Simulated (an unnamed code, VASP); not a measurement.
# Timings for GaGeTe: r²SCAN

The system is a crystal of composition GaGeTe. A relaxation of cell and atoms at the r²SCAN+rVV10 level (6 atoms, 6×6×4 k mesh) finished in 1.9 h in VASP, with 1 MPI rank on an Intel Xeon.

Starting cell: 6 atoms, space group P6_3/mmc, edges of 5.002, 5.002 and 6.231 Å, angles of 90°, 90° and 120°, 22.50 Å³ per atom. Relaxation of cell and atoms, run with VASP 6.6.1. Settings: plane waves to 550 eV with PAW (Ga_d, Ge_d, Te); a 6×6×4 k mesh; no spin polarisation. r²SCAN+rVV10 took 1.9 h with 1 MPI rank on an Intel Xeon. Result: relaxed volume 23.48 Å³/atom, no gap.

The time of r²SCAN+rVV10 includes a first relaxation with PBE, which took 23 min.

Starting cell: 6 atoms, space group P6_3/mmc, edges of 4.413, 4.413 and 10.222 Å, angles of 90°, 90° and 120°, 28.73 Å³ per atom. Relaxation of cell and atoms, computed with the unnamed code. Settings: plane waves to 420 eV with PAW; a 6×6×2 k mesh; no spin polarisation; PBEsol. Result: relaxed volume 22.50 Å³/atom, no gap.

Each step of the r²SCAN+rVV10 run was launched with `mpirun -np 1 vasp_std > vasp.out`.

Times are wall-clock times, each measured once on a shared host, where other jobs can slow it. The unnamed code was a development build of December 2026. Results belong to these settings; their convergence is not shown here.
